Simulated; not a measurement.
How long does CCSD(T) take for C4H5N3Si?

C4H5N3Si (SMILES N#Cc1n[nH]cc1[SiH3]) has 13 atoms, and is taken here as neutral and with spin multiplicity 1. A run at the CCSD(T)/def2-SVP level (141 basis functions) needed 17 s, on 2 threads of an Intel Xeon 6975P-C (Granite Rapids). Every run below took under a minute.

Neighbour distances include: Si–C 1.87 Å, N–N 1.33 Å, C–N 1.16 to 1.36 Å, C–C 1.39 to 1.43 Å. Single points, computed with an electronic-structure code. Hardware for each run: 2 threads of an Intel Xeon 6975P-C (Granite Rapids).

Method   Basis                       Energy (hartree)  Correlation energy (hartree)  Wall time  Notes
MP2      def2-TZVPP (329 functions)  −608.08559        −1.33482                      11 s       12 frozen orbitals
CCSD(T)  def2-SVP (141 functions)    −607.46877        −1.18069                      17 s       12 frozen orbitals

No ratio is drawn from the two times, since the runs differ in settings.

Another geometry was used too. Neighbour distances include: Si–C 1.87 Å, N–N 1.32 Å, C–N 1.15 to 1.35 Å, C–C 1.38 to 1.42 Å. Single point, computed with an electronic-structure code. Settings: def2-SVP (141 functions); no search from other starts. r²SCAN-D4 took 1.6 s on 2 threads of an Intel Xeon 6975P-C (Granite Rapids). Result: energy −608.60841 hartree, HOMO–LUMO gap 5.37 eV.

The CCSD(T)/def2-SVP run was launched with:
    dft run input.yaml --threads 2 --pin off --max-ram 5220MiB --events-out events.jsonl --progress --plain --runs-dir runs

Times are wall-clock times, each measured once on a shared host, where other jobs can slow it. The program was a development build of December 2026, and later builds may differ in speed. Unless noted, its times include a search for a lower state from other starts. Results belong to these settings; their convergence is not shown here.
